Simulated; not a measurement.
# What PBE and RPA@PBE cost for C4H9Cl3Ge

C4H9Cl3Ge has 17 atoms, and is taken here as neutral and with spin multiplicity 1. A run at the RPA@PBE/def2-TZVP level (337 basis functions) finished in 19 s, on 4 threads of an Arm Neoverse V1, building on an earlier run. Every run below took under a minute.

Neighbour distances: Ge–Cl 2.15 Å, Ge–C 1.93 Å, C–C 1.52 to 1.53 Å, C–H 1.10 Å. Single points, run with an electronic-structure code. Settings: def2-TZVP (337 functions); no search from other starts; started from an earlier run. Each run used 4 threads of an Arm Neoverse V1.

| Method | Energy (hartree) | Correlation energy (hartree) | HOMO–LUMO gap (eV) | Dipole (D) | Wall time | Notes |
| --- | --- | --- | --- | --- | --- | --- |
| PBE-D4 | −3614.61445 | – | 5.42 | 3.19 | 8.0 s | also forces |
| r²SCAN-D4 | −3615.51045 | – | 5.97 | – | 14 s |  |
| HF | −3610.83083 | – | 14.65 | – | 12 s |  |
| PBE0-D4 | −3614.80966 | – | 7.68 | – | 15 s |  |
| ωB97M-V | −3615.43113 | – | 11.88 | – | 37 s |  |
| B2PLYP | −3614.78124 | – | – | – | 22 s | 28 frozen orbitals |
| MP2 | −3612.31010 | −1.47924 | – | – | 15 s | 28 frozen orbitals |
| RPA@PBE | −3613.13880 | −2.40958 | – | – | 19 s | 28 frozen orbitals |

No ratio to PBE-D4 is drawn for the higher levels, since the runs differ in settings.

The RPA@PBE run was launched with `dft run in.yaml --threads 4 --pin off --events-out ev --progress --plain --max-ram 4787MiB`.

Each time is the wall time of a single run on a host shared with other jobs, which makes it rough. The times of the program are those of a development build of December 2026. The results hold for the settings shown, and need not be converged.
